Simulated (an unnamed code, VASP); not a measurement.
AuTlS: results and run times by method

The system is a crystal of composition AuTlS. A relaxation of cell and atoms at the r²SCAN+rVV10 level (6 atoms, 8×8×8 k mesh) finished in 2.5 min in the unnamed code, on 2 threads of an AMD EPYC 7R13 (Zen 3).

Starting cell: 6 atoms, space group R-3m, edges of 10.843 Å, angles of 20.5°, 22.71 Å³ per atom. Relaxation of cell and atoms, computed with the unnamed code. Settings: plane waves to 500 eV with PAW; an 8×8×8 k mesh; no spin polarisation. r²SCAN+rVV10 took 2.5 min on 2 threads of an AMD EPYC 7R13 (Zen 3). Result: relaxed volume 23.05 Å³/atom, no gap.

The cell is the same as at the start above. Single point with forces and stress, computed with VASP 6.6.1. Settings: plane waves to 500 eV with PAW (Au, S, Tl_d); a 6×6×6 k mesh; no spin polarisation; PBEsol. Result: no gap, pressure −0.1 GPa, largest force 0.009 eV/Å.

The r²SCAN+rVV10 run was launched with:
    dft run input.yaml --threads 2 --pin off --max-ram 29491MiB --backend cpu --events-out ev --progress --plain --runs-dir out

Times are wall-clock times, each measured once on a host shared with other jobs, which makes it rough. The times of the unnamed code are those of a development build of December 2026. The results hold for the settings shown, and need not be converged.
